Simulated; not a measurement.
# Zn3P2: results and run times by method

The system is a crystal of composition Zn3P2. A relaxation of cell and atoms at the r²SCAN level (5 atoms, 6×6×4 k mesh) took 92 s, on 1 thread of a virtual AMD Turin (Zen 5). Every run below took under five minutes.

Starting cell: 5 atoms, space group P-3m1, edges of 4.094, 4.094 and 6.369 Å, angles of 90°, 90° and 120°, 18.49 Å³ per atom. Relaxations of cell and atoms, computed with an electronic-structure code. Settings: a 6×6×4 k mesh; no spin polarisation.
- PBE (plane waves to 420 eV with PAW): 14 s on 1 thread of an Intel Xeon 6975P-C (Granite Rapids); relaxed volume 17.04 Å³/atom, no gap
- r²SCAN (plane waves to 500 eV with PAW): 92 s on 1 thread of a virtual AMD Turin (Zen 5); relaxed volume 16.60 Å³/atom, no gap

No ratio is drawn from the two times, since the runs differ in hardware and settings.

The r²SCAN run was launched with `dft run input.yaml --threads 1 --pin off --max-ram 3072MiB --backend cpu --events-out ev --progress --plain --runs-dir out`.

Times are wall-clock times, each measured once on a shared host, where other jobs can slow it. The program was a development build of December 2026, and later builds may differ in speed. The results hold for the settings shown, and need not be converged.
